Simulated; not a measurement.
# What PBE and CCSD(T) cost for C2H2FNSe

C2H2FNSe (SMILES FC1N=C[Se]1) has 7 atoms, and is taken here as neutral and with spin multiplicity 1. A run at the CCSD(T)/def2-TZVPP level (200 basis functions) took 96 s, on 4 threads of an Arm Neoverse V2. Every run below took under five minutes.

Neighbour distances: C–Se 1.90 to 2.03 Å, C–F 1.34 Å, C–N 1.27 to 1.44 Å, C–H 1.09 Å. Single points, run with an electronic-structure code. Each run used 4 threads of an Arm Neoverse V2.

| Method | Basis | Energy (hartree) | Correlation energy (hartree) | HOMO–LUMO gap (eV) | Dipole (D) | Wall time | Notes |
| --- | --- | --- | --- | --- | --- | --- | --- |
| PBE-D4 | def2-TZVPP (200 functions) | −2633.00338 | – | 3.58 | 1.63 | 1.9 s | also forces |
| r²SCAN-D4 | def2-TZVPP (200 functions) | −2633.47875 | – | 3.96 | 1.69 | 4.1 s | also forces |
| PBE0-D4 | def2-TZVPP (200 functions) | −2633.07595 | – | 5.63 | – | 2.4 s |  |
| ωB97M-V | def2-TZVPP (200 functions) | −2633.40064 | – | 9.82 | 1.87 | 8.5 s | also forces |
| ωB97X-V | def2-TZVPP (200 functions) | −2633.30589 | – | 10.09 | – | 6.0 s |  |
| B2PLYP | def2-TZVPP (200 functions) | −2633.06349 | – | – | – | 4.4 s | 13 frozen orbitals |
| MP2 | def2-QZVPP (377 functions) | −2632.10851 | −1.39255 | – | – | 16 s | 13 frozen orbitals |
| CCSD(T) | def2-TZVPP (200 functions) | −2631.74658 | −1.08793 | – | – | 96 s | 13 frozen orbitals |

On like hardware and at like settings, r²SCAN-D4/def2-TZVPP took about 2.1 times as long as PBE-D4/def2-TZVPP, and ωB97M-V/def2-TZVPP about 4.5 times. No ratio to PBE-D4/def2-TZVPP is drawn for the other higher levels, since the runs differ in settings.

The CCSD(T)/def2-TZVPP run was launched with `dft run in.yaml --threads 4 --pin off --events-out ev --progress --plain --max-ram 10444MiB`.

Each time is the wall time of a single run on a host shared with other jobs, which makes it rough. The times of the program are those of a development build of December 2026. Unless noted, its times include a search for a lower state from other starts. The results hold for the settings shown, and need not be converged.
